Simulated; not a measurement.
C3H3BFNS at 3 levels of theory: results, times and hardware

C3H3BFNS (SMILES Bc1cnc(F)s1) has 10 atoms, and is taken here as neutral and with spin multiplicity 1. A run at the CCSD(T)/def2-SVP level (117 basis functions) took 14 s, on 2 threads of an Intel Xeon 6975P-C (Granite Rapids). Every run below took under a minute.

Neighbour distances include: C–S 1.73 to 1.76 Å, C–F 1.31 Å, C–N 1.30 to 1.36 Å, C–C 1.39 Å. Single points, run with an electronic-structure code. Each run used 2 threads of an Intel Xeon 6975P-C (Granite Rapids).

Method   Basis                       Energy (hartree)  Correlation energy (hartree)  Wall time  Notes
MP2      def2-TZVPP (270 functions)  −692.72717        −1.17620                      11 s       11 frozen orbitals
CCSD(T)  def2-SVP (117 functions)    −692.07492        −1.01142                      14 s       11 frozen orbitals

No cost ratio is given, since the runs differ in settings.

Another geometry was used too. Neighbour distances include: C–S 1.74 to 1.75 Å, C–F 1.31 Å, C–N 1.28 to 1.35 Å, C–C 1.38 Å. Single point, run with an electronic-structure code. Settings: def2-SVP (117 functions); no search from other starts. r²SCAN-D4 took 1.5 s on 2 threads of an Intel Xeon 6975P-C (Granite Rapids). Result: energy −693.20582 hartree, HOMO–LUMO gap 3.90 eV.

The CCSD(T)/def2-SVP run was launched with:
    dft run input.yaml --threads 2 --pin off --max-ram 5220MiB --events-out events.jsonl --progress --plain --runs-dir runs

Times are wall-clock times, each measured once on a host shared with other jobs, which makes it rough. The times of the program are those of a development build of December 2026. Unless noted, its times include a search for a lower state from other starts. The results hold for the settings shown, and need not be converged.
